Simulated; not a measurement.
# What PBE and r²SCAN cost for La3RuN4

The system is a crystal of composition La3RuN4. A run at the r²SCAN level (8 atoms, 8×8×4 k mesh) finished in 29 s, on 1 thread of an AMD EPYC 9R45 (Zen 5).

Cell: 8 atoms, space group P-4m2, edges of 3.911, 3.911 and 9.585 Å, angles of 90°, 18.33 Å³ per atom. Single points with forces and stress, computed with an electronic-structure code. Settings: no spin polarisation. Each one ran with 1 thread of an AMD EPYC 9R45 (Zen 5).

| Method | Basis | k mesh | Gap (eV) | Pressure (GPa) | Largest force (eV/Å) | Wall time |
| --- | --- | --- | --- | --- | --- | --- |
| PBE | PAW, 420 eV | 6×6×2 | none | 0.1 | 0.131 | 6.0 s |
| r²SCAN | PAW, 500 eV | 8×8×4 | none | −0.9 | 0.031 | 29 s |

No cost ratio is given, since the runs differ in settings.

The r²SCAN run was launched with `dft run input.yaml --threads 1 --pin off --max-ram 2560MiB --backend cpu --events-out ev --progress --plain --runs-dir out`.

Each time is the wall time of a single run on a host shared with other jobs, which makes it rough. The program was a development build of December 2026, and later builds may differ in speed. Results belong to these settings; their convergence is not shown here.
